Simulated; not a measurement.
# Timings for SnN2H3Cl: HF and r²SCAN

SnN2H3Cl (SMILES [NH-][NH+]=[SnH][Cl]) has 7 atoms, and is taken here as neutral and with spin multiplicity 1. A run at the r²SCAN-D4/def2-SVP level (87 basis functions) finished in 5.4 s, on 1 thread of an AMD EPYC (Zen 3). Every run below took under ten seconds.

Neighbour distances include: Sn–Cl 2.38 Å, Sn–N 2.42 Å, N–N 1.23 Å, Sn–H 1.92 Å. Single points, run with an electronic-structure code. Hardware for each run: 1 thread of an AMD EPYC (Zen 3).

| Method | Basis | Energy (hartree) | HOMO–LUMO gap (eV) | Wall time | Notes |
| --- | --- | --- | --- | --- | --- |
| r²SCAN-D4 | def2-SVP (87 functions) | −785.55189 | 1.53 | 5.4 s | no search from other starts; core potential |
| HF | STO-3G (49 functions) | −6527.06051 | – | 1.7 s |  |

No ratio is drawn from the two times, since the runs differ in settings.

The r²SCAN-D4/def2-SVP run was launched with `dft run input.yaml --threads 1 --pin off --max-ram 2610MiB --events-out events.jsonl --progress --plain --runs-dir runs`.

Each time is the wall time of a single run on a host shared with other jobs, which makes it rough. The program was a development build of December 2026, and later builds may differ in speed. Unless noted, its times include a search for a lower state from other starts. The results hold for the settings shown, and need not be converged.
